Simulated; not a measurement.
# How long does CCSDT(Q) take for C2Ge?

C2Ge has 3 atoms, and is taken here as neutral and with spin multiplicity 5, which need not be its ground state. A run at the CCSDT(Q)/cc-pVTZ level (103 basis functions) finished in 29 s, on one NVIDIA H100 GPU and 2 threads of an AMD EPYC 7R13 (Zen 3).

Neighbour distances: Ge–C 1.89 Å, C–C 1.23 Å. Single points, run with an electronic-structure code.

| Method | Basis | Energy (hartree) | Correlation energy (hartree) | Wall time | Hardware | Notes |
| --- | --- | --- | --- | --- | --- | --- |
| BLYP | cc-pVTZ (103 functions) | −2152.98525 | – | 4.0 s | 1 × NVIDIA H100 + 2 threads, AMD EPYC 7R13 (Zen 3) | unrestricted |
| PBE | cc-pVTZ (103 functions) | −2152.53055 | – | 4.1 s | 1 × NVIDIA H100 + 2 threads, AMD EPYC 7R13 (Zen 3) | unrestricted |
| r²SCAN | cc-pVTZ (103 functions) | −2152.89474 | – | 3.0 s | 1 × NVIDIA H100 + 2 threads, AMD EPYC 7R13 (Zen 3) | unrestricted |
| HF | cc-pVTZ (103 functions) | −2150.92307 | – | 8.5 s | 1 thread, AMD EPYC 7R13 (Zen 3) | unrestricted |
| B3LYP | cc-pVTZ (103 functions) | −2152.98118 | – | 2.9 s | 1 × NVIDIA H100 + 2 threads, AMD EPYC 7R13 (Zen 3) | unrestricted |
| PBE0 | cc-pVTZ (103 functions) | −2152.58345 | – | 1.6 s | 1 × NVIDIA H100 + 2 threads, AMD EPYC 7R13 (Zen 3) | unrestricted |
| ωB97M-V | cc-pVTZ (103 functions) | −2152.79582 | – | 2.8 s | 1 × NVIDIA H100 + 2 threads, AMD EPYC 7R13 (Zen 3) | unrestricted |
| B2PLYP | cc-pVTZ (103 functions) | −2152.46149 | – | 2.7 s | 1 × NVIDIA H100 + 2 threads, AMD EPYC 7R13 (Zen 3) | 16 frozen orbitals; unrestricted |
| RPA@PBE | cc-pVTZ (103 functions) | −2151.39979 | −0.57131 | 3.9 s | 1 × NVIDIA H100 + 2 threads, AMD EPYC 7R13 (Zen 3) | 16 frozen orbitals; unrestricted |
| MRCISD+Q(12,11) | cc-pVDZ (55 functions) | −2151.10408 | – | 30 s | 1 thread, Arm Neoverse V1 | frozen core; restricted open-shell |
| CCSD(T) | cc-pVTZ (103 functions) | −2151.24913 | −0.32603 | 9.0 s | 1 × NVIDIA H100 + 2 threads, AMD EPYC 7R13 (Zen 3) | 16 frozen orbitals; unrestricted |
| CCSDT(Q) | cc-pVTZ (103 functions) | −2151.25289 | −0.32979 | 29 s | 1 × NVIDIA H100 + 2 threads, AMD EPYC 7R13 (Zen 3) | 16 frozen orbitals; unrestricted |

No ratio to PBE/cc-pVTZ is drawn for the higher levels, because of different hardware or settings or searches for a lower state. ⟨S²⟩ of the unrestricted determinant reaches 6.46, against 6.00 for a pure spin state. CCSDT(Q)/cc-pVTZ lies 3.76 millihartree below CCSD(T)/cc-pVTZ. The T1 diagnostic reaches 0.065, so coupled cluster is less dependable here than usual.

The CCSDT(Q)/cc-pVTZ run was launched with `dft run in.yaml --threads 2 --pin off --events-out ev --progress --plain --max-ram 16896MiB --backend cuda --devices 0, --max-vram 18GiB`.

Each time is the wall time of a single run on a shared host, where other jobs can slow it. Other jobs may have used the GPU too. The times of the program are those of a development build of December 2026. Unless noted, its times include a search for a lower state from other starts. The results hold for the settings shown, and need not be converged.
